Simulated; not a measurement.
# What r²SCAN and PBE0 cost for C3H7Mg

C3H7Mg has 11 atoms, and is taken here with a charge of +1 and with spin multiplicity 3, which need not be its ground state. A run at the PBE0/def2-TZVPD level (209 basis functions) finished in 26 s, on 2 threads of an Arm Neoverse V2.

Neighbour distances: Mg–C 2.06 to 2.55 Å, C–C 1.35 Å, C–H 1.10 Å. Single point, run with an electronic-structure code. Settings: def2-TZVPD (209 functions); unrestricted. PBE0 took 26 s on 2 threads of an Arm Neoverse V2. Result: energy −317.98091 hartree.

Neighbour distances: Mg–C 2.06 to 2.55 Å, C–C 1.35 Å, C–H 1.10 Å. Single point, computed with an electronic-structure code. Settings: def2-SVP (95 functions); unrestricted; no search from other starts. r²SCAN-D4 took 3.3 s on 2 threads of an Arm Neoverse V2. Result: energy −317.93221 hartree.

The PBE0/def2-TZVPD run was launched with `dft run input.yaml --threads 2 --pin off --max-ram 4350MiB --events-out events.jsonl --progress --plain --runs-dir runs`.

Each time is the wall time of a single run on a host shared with other jobs, which makes it rough. The times of the program are those of a development build of December 2026. Unless noted, its times include a search for a lower state from other starts. The results hold for the settings shown, and need not be converged.
